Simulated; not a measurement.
# How long does CCSD(T) take for Si2NH3Cl2F2?

Si2NH3Cl2F2 (SMILES F[SiH](F)N[SiH](Cl)Cl) has 10 atoms, and is taken here as neutral and with spin multiplicity 1. A run at the CCSD(T)/def2-TZVPP level (303 basis functions) finished in 5.5 s, on one NVIDIA H100 GPU and 2 threads of an AMD EPYC 7R13 (Zen 3). Every run below took under ten seconds.

Neighbour distances include: Si–Cl 2.04 Å, Si–F 1.58 to 1.59 Å, Si–N 1.71 Å, Si–H 1.47 Å. Single points, computed with an electronic-structure code. Each one ran with one NVIDIA H100 GPU and 2 threads of an AMD EPYC 7R13 (Zen 3).

| Method | Basis | Energy (hartree) | Correlation energy (hartree) | HOMO–LUMO gap (eV) | Dipole (D) | Wall time | Notes |
| --- | --- | --- | --- | --- | --- | --- | --- |
| PBE-D4 | def2-TZVPP (303 functions) | −1755.18419 | – | 6.71 | 1.28 | 2.2 s | also forces |
| r²SCAN-D4 | def2-TZVPP (303 functions) | −1755.89531 | – | 7.47 | 1.31 | 2.4 s | also forces |
| B3LYP-D4 | def2-TZVPP (303 functions) | −1756.19681 | – | 8.60 | 1.32 | 2.0 s | also forces |
| PBE0-D4 | def2-TZVPP (303 functions) | −1755.32020 | – | 9.07 | – | 1.7 s |  |
| ωB97X-V | def2-TZVPP (303 functions) | −1755.79984 | – | 13.58 | – | 2.2 s |  |
| B2PLYP | def2-TZVPP (303 functions) | −1755.47154 | – | – | – | 2.5 s | 23 frozen orbitals |
| MP2 | def2-QZVPP (541 functions) | −1753.92792 | −1.43415 | – | – | 3.2 s | 23 frozen orbitals |
| CCSD(T) | def2-TZVPP (303 functions) | −1753.84673 | −1.40993 | – | – | 5.5 s | 23 frozen orbitals |

No ratio to PBE-D4/def2-TZVPP is drawn for the higher levels, because of different settings or a GPU on a shared host.

The CCSD(T)/def2-TZVPP run was launched with `dft run in.yaml --threads 2 --pin off --events-out ev --progress --plain --max-ram 31744MiB --backend cuda --devices 0, --max-vram 18GiB`.

Each time is the wall time of a single run on a host shared with other jobs, which makes it rough. Other jobs may have used the GPU too. The times of the program are those of a development build of December 2026. Unless noted, its times include a search for a lower state from other starts. The results hold for the settings shown, and need not be converged.
